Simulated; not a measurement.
# What PBE and CCSD(T) cost for S5

S5 has 5 atoms, and is taken here with a charge of −2 and with spin multiplicity 1. A run at the CCSD(T)/def2-TZVPD level (230 basis functions) finished in 1.9 min, on 4 threads of an Arm Neoverse V1, building on an earlier run. Every run below took under five minutes.

Neighbour distances: S–S 2.09 to 2.17 Å. Single points, run with an electronic-structure code. Settings: no search from other starts. Hardware for each run: 4 threads of an Arm Neoverse V1.

| Method | Basis | Energy (hartree) | Correlation energy (hartree) | HOMO–LUMO gap (eV) | Wall time | Notes |
| --- | --- | --- | --- | --- | --- | --- |
| LDA | def2-TZVPD (230 functions) | −1984.27408 | – | 1.48 | 1.6 s | started from an earlier run |
| PBE-D4 | def2-TZVPD (230 functions) | −1990.25781 | – | 1.50 | 2.7 s | started from an earlier run |
| B97M-V | def2-TZVPD (230 functions) | −1990.56134 | – | 1.80 | 13 s | started from an earlier run |
| r²SCAN-D4 | def2-TZVPD (230 functions) | −1990.94697 | – | 1.77 | 7.5 s | started from an earlier run; also forces |
| HF | 6-31G (65 functions) | −1987.37383 | – | 8.75 | 0.35 s |  |
| BHLYP-D4 | def2-TZVPD (230 functions) | −1991.05356 | – | 4.41 | 6.0 s | started from an earlier run |
| HSE06-D4 | def2-TZVPD (230 functions) | −1990.35299 | – | 2.39 | 5.5 s | started from an earlier run |
| PBE0-D4 | def2-TZVPD (230 functions) | −1990.38815 | – | 3.10 | 5.5 s | started from an earlier run |
| B2PLYP | def2-TZVPD (230 functions) | −1990.43793 | – | – | 8.5 s | 25 frozen orbitals; started from an earlier run |
| RPA@PBE | def2-TZVPD (230 functions) | −1989.06987 | −1.47361 | – | 6.0 s | 25 frozen orbitals; started from an earlier run |
| CCSD(T) | def2-TZVPD (230 functions) | −1988.68992 | −1.00091 | – | 1.9 min | 25 frozen orbitals; started from an earlier run |

No ratio to PBE-D4/def2-TZVPD is drawn for the higher levels, because of different settings or a start from an earlier run. The highest filled level lies above zero in at least one run, where the extra charge is then held only by the finite basis.

The CCSD(T)/def2-TZVPD run was launched with `dft run in.yaml --threads 4 --pin off --events-out ev --progress --plain --max-ram 3916MiB`.

Each time is the wall time of a single run on a shared host, where other jobs can slow it. The program was a development build of December 2026, and later builds may differ in speed. Results belong to these settings; their convergence is not shown here.
